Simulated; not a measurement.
# What HF and r²SCAN cost for BGe2H4Cl

BGe2H4Cl has 8 atoms, and is taken here as neutral and with spin multiplicity 1. A run at the r²SCAN-D4/def2-SVP level (116 basis functions) finished in 2.2 s, on 2 threads of an Arm Neoverse V2. Every run below took under ten seconds.

Neighbour distances include: Ge–Ge 2.55 Å, Ge–Cl 2.32 Å, B–Ge 2.30 to 2.45 Å, B–Cl 1.89 Å. Single points, run with an electronic-structure code. Hardware for each run: 2 threads of an Arm Neoverse V2.

| Method | Basis | Energy (hartree) | Wall time | Notes |
| --- | --- | --- | --- | --- |
| r²SCAN-D4 | def2-SVP (116 functions) | −4640.68611 | 2.2 s | no search from other starts |
| HF | STO-3G (54 functions) | −4584.65726 | 0.33 s |  |

No cost ratio is given, since the runs differ in settings.

The r²SCAN-D4/def2-SVP run was launched with `dft run input.yaml --threads 2 --pin off --max-ram 4350MiB --events-out events.jsonl --progress --plain --runs-dir runs`.

Each time is the wall time of a single run on a shared host, where other jobs can slow it. The program was a development build of December 2026, and later builds may differ in speed. Unless noted, its times include a search for a lower state from other starts. Results belong to these settings; their convergence is not shown here.
